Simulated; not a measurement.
# How long does HSE06 take for B32N32O?

The system is a supercell of composition B32N32O with a charge of −2 per cell. A run at the HSE06 level (65 atoms, 1×1×1 shifted k mesh) finished in 48 s, on 7 threads of an Arm Neoverse V2. Every run below took under a minute.

Cell: 65 atoms, edges of 7.212 Å, angles of 90°, 5.77 Å³ per atom. Single point with forces, populations and analysis of states, run with an electronic-structure code. Settings: plane waves to 420 eV with PAW; a 1×1×1 shifted k mesh; no spin polarisation; symmetry off. HSE06 took 48 s on 7 threads of an Arm Neoverse V2. Result: gap 6.10 eV, largest force 0.303 eV/Å.

Starting cell: 65 atoms, edges of 7.212 Å, angles of 90°, 5.77 Å³ per atom. Its atoms' positions may differ from those above. Relaxation of the atoms, computed with an electronic-structure code. Further output: populations. Settings: plane waves to 420 eV with PAW; a 1×1×1 shifted k mesh; no spin polarisation; symmetry off. PBEsol took 18 s on 7 threads of an Arm Neoverse V2. Result: gap 4.50 eV.

The HSE06 run was launched with `dft run in.yaml --threads 7 --pin off --max-ram 13300MiB --runs-dir r --events-out ev --progress --plain`.

Each time is the wall time of a single run on a host shared with other jobs, which makes it rough. The times of the program are those of a development build of December 2026. Gaps lie between the cell's highest filled and lowest empty level on the k mesh. The 1×1×1 mesh is coarse, and a denser one would cost more. Results belong to these settings; their convergence is not shown here.
